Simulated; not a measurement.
# How long does CCSD(T) take for C2H2Si?

C2H2Si (SMILES [CH]1C=[Si-]1) has 5 atoms, and is taken here with a charge of −1 and with spin multiplicity 2. A run at the CCSD(T)/def2-SVPD level (80 basis functions) finished in 4.5 s, on 1 thread of an Arm Neoverse V2. Every run below took under ten seconds.

Neighbour distances: Si–C 1.94 Å, C–C 1.33 Å, C–H 1.10 Å. Single points, run with an electronic-structure code. Settings: unrestricted. Hardware for each run: 1 thread of an Arm Neoverse V2.

| Method | Basis | Energy (hartree) | Correlation energy (hartree) | Wall time | Notes |
| --- | --- | --- | --- | --- | --- |
| MP2 | def2-TZVPPD (156 functions) | −366.17404 | −0.42308 | 4.5 s | 7 frozen orbitals |
| CCSD(T) | def2-SVPD (80 functions) | −365.96987 | −0.40688 | 4.5 s | 7 frozen orbitals |

No ratio is drawn from the two times, since the runs differ in settings.

Another geometry was used too. Neighbour distances: Si–C 1.84 Å, C–C 1.34 Å, C–H 1.09 Å. Single point, run with an electronic-structure code. Settings: def2-TZVPD (135 functions); unrestricted; no search from other starts. PBE0 took 3.3 s on 1 thread of an Arm Neoverse V1. Result: energy −366.62268 hartree.

Another geometry was used too. Neighbour distances: Si–C 1.91 Å, C–C 1.32 Å, C–H 1.12 Å. Single point, computed with an electronic-structure code. Settings: def2-SVPD (80 functions); unrestricted; no search from other starts. r²SCAN-D4 took 2.4 s on 1 thread of an Arm Neoverse V2. Result: energy −366.58389 hartree.

The CCSD(T)/def2-SVPD run was launched with `dft run input.yaml --threads 1 --pin off --max-ram 2610MiB --events-out events.jsonl --progress --plain --runs-dir runs`.

Each time is the wall time of a single run on a host shared with other jobs, which makes it rough. The times of the program are those of a development build of December 2026. Unless noted, its times include a search for a lower state from other starts. The results hold for the settings shown, and need not be converged.
